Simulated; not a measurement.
# The cost of calculations on C5H3NS2

C5H3NS2 (SMILES N#Cc1csc(S)c1) has 11 atoms, and is taken here as neutral and with spin multiplicity 1. A run at the CCSD(T)/def2-SVP level (135 basis functions) needed 46 s, on 2 threads of an Arm Neoverse V1.

Neighbour distances include: C–S 1.72 to 1.77 Å, C–N 1.16 Å, C–C 1.37 to 1.44 Å, S–H 1.36 Å. Single points, run with an electronic-structure code. Hardware for each run: 2 threads of an Arm Neoverse V1.
- MP2 (def2-TZVPP, 312 functions; 16 frozen orbitals): 26 s; energy −1041.98899 hartree, correlation energy −1.31002 hartree
- CCSD(T) (def2-SVP, 135 functions; 16 frozen orbitals): 46 s; energy −1041.26984 hartree, correlation energy −1.14805 hartree

No ratio is drawn from the two times, since the runs differ in settings.

Another geometry was used too. Neighbour distances include: C–S 1.71 to 1.75 Å, C–N 1.15 Å, C–C 1.36 to 1.42 Å, S–H 1.33 Å. Single point, run with an electronic-structure code. Settings: def2-SVP (135 functions); no search from other starts. r²SCAN-D4 took 4.5 s on 2 threads of an Arm Neoverse V1. Result: energy −1042.81464 hartree, HOMO–LUMO gap 3.74 eV.

The CCSD(T)/def2-SVP run was launched with `dft run input.yaml --threads 2 --pin off --max-ram 5220MiB --events-out events.jsonl --progress --plain --runs-dir runs`.

Times are wall-clock times, each measured once on a host shared with other jobs, which makes it rough. The times of the program are those of a development build of December 2026. Unless noted, its times include a search for a lower state from other starts. The results hold for the settings shown, and need not be converged.
